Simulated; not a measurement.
# Timings for Ge2SiSb4: PBEsol and r²SCAN

The system is a crystal of composition Ge2SiSb4. A relaxation of cell and atoms at the r²SCAN+rVV10 level (7 atoms, 6×6×4 k mesh) took 1.9 min, on 4 threads of an Arm Neoverse V2. Every run below took under five minutes.

Starting cell: 7 atoms, space group C2/m, edges of 7.348, 7.348 and 6.769 Å, angles of 112.1°, 112.1° and 30.9°, 24.71 Å³ per atom. Relaxation of cell and atoms, computed with an electronic-structure code. Settings: plane waves to 500 eV with PAW; a 6×6×4 k mesh; no spin polarisation. r²SCAN+rVV10 took 1.9 min on 4 threads of an Arm Neoverse V2. Result: relaxed volume 25.42 Å³/atom, no gap.

Starting cell: 7 atoms, space group P1, edges of 7.152, 7.332 and 6.766 Å, angles of 110.6°, 111.1° and 31.4°, 24.55 Å³ per atom. Relaxation of cell and atoms, computed with an electronic-structure code. Further output: fields on a grid. Settings: plane waves to 420 eV with PAW; a 6×6×4 k mesh; no spin polarisation. PBEsol took 2.2 min on 4 threads of an Arm Neoverse V2. Result: relaxed volume 24.74 Å³/atom, no gap.

The r²SCAN+rVV10 run was launched with `dft run input.yaml --threads 4 --pin off --max-ram 4608MiB --backend cpu --events-out ev --progress --plain --runs-dir out`.

Times are wall-clock times, each measured once on a host shared with other jobs, which makes it rough. The times of the program are those of a development build of December 2026. Results belong to these settings; their convergence is not shown here.
